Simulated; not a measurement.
# What PBE and r²SCAN cost for NiO5

The system is a crystal of composition NiO5. A run at the r²SCAN level (6 atoms, 16×16×16 k mesh) needed 6.1 min, on 1 thread of an Intel Xeon 6975P-C (Granite Rapids).

Cell: 6 atoms, space group I4/mmm, edges of 12.986 Å, angles of 168.3°, 168.3° and 16.6°, 14.97 Å³ per atom. Single points with forces, stress and populations, run with an electronic-structure code. Settings: a 16×16×16 k mesh; spin-polarised. Each one ran with 1 thread of an Intel Xeon 6975P-C (Granite Rapids).

| Method | Basis | Gap (eV) | Pressure (GPa) | Largest force (eV/Å) | Net moment (μB) | Wall time | Notes |
| --- | --- | --- | --- | --- | --- | --- | --- |
| PBE | PAW, 420 eV | none | 0.0 | 0.006 | 0.98 | 2.8 min | started from an earlier run; also bands on a path, DOS, Bader charges and fields on a grid |
| r²SCAN | PAW, 500 eV | none | −2.7 | 0.740 | 1.32 | 6.1 min |  |

No ratio is drawn from the two times, since the runs differ in settings.

The r²SCAN run was launched with `dft run input.yaml --threads 1 --pin off --max-ram 2560MiB --backend cpu --events-out ev --progress --plain --runs-dir out`.

Times are wall-clock times, each measured once on a shared host, where other jobs can slow it. The times of the program are those of a development build of December 2026. With spin, its times can include a search for a lower state. Some runs may not have reached the lowest state. The results hold for the settings shown, and need not be converged.
